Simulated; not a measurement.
InN2H5O: results and run times by method

InN2H5O has 9 atoms, and is taken here as neutral and with spin multiplicity 1. A run at the r²SCAN-D4/def2-SVP level (93 basis functions) needed 1.3 s, on 2 threads of an Intel Xeon 6975P-C (Granite Rapids). Every run below took under ten seconds.

Neighbour distances include: In–O 1.95 Å, In–N 2.62 Å, N–N 1.25 Å, O–H 0.95 Å. No bond of normal length joins InN2H3O, H and H, which come within 0.81 Å. Single points, computed with an electronic-structure code. Each run used 2 threads of an Intel Xeon 6975P-C (Granite Rapids).

Method     Basis                    Energy (hartree)  HOMO–LUMO gap (eV)  Wall time  Notes
r²SCAN-D4  def2-SVP (93 functions)  −377.61632        2.41                1.3 s      no search from other starts; core potential
HF         STO-3G (47 functions)    −5866.91268       –                   0.48 s

No cost ratio is given, since the runs differ in settings.

The r²SCAN-D4/def2-SVP run was launched with:
    dft run input.yaml --threads 2 --pin off --max-ram 5220MiB --events-out events.jsonl --progress --plain --runs-dir runs

Each time is the wall time of a single run on a host shared with other jobs, which makes it rough. The program was a development build of December 2026, and later builds may differ in speed. Unless noted, its times include a search for a lower state from other starts. Results belong to these settings; their convergence is not shown here.
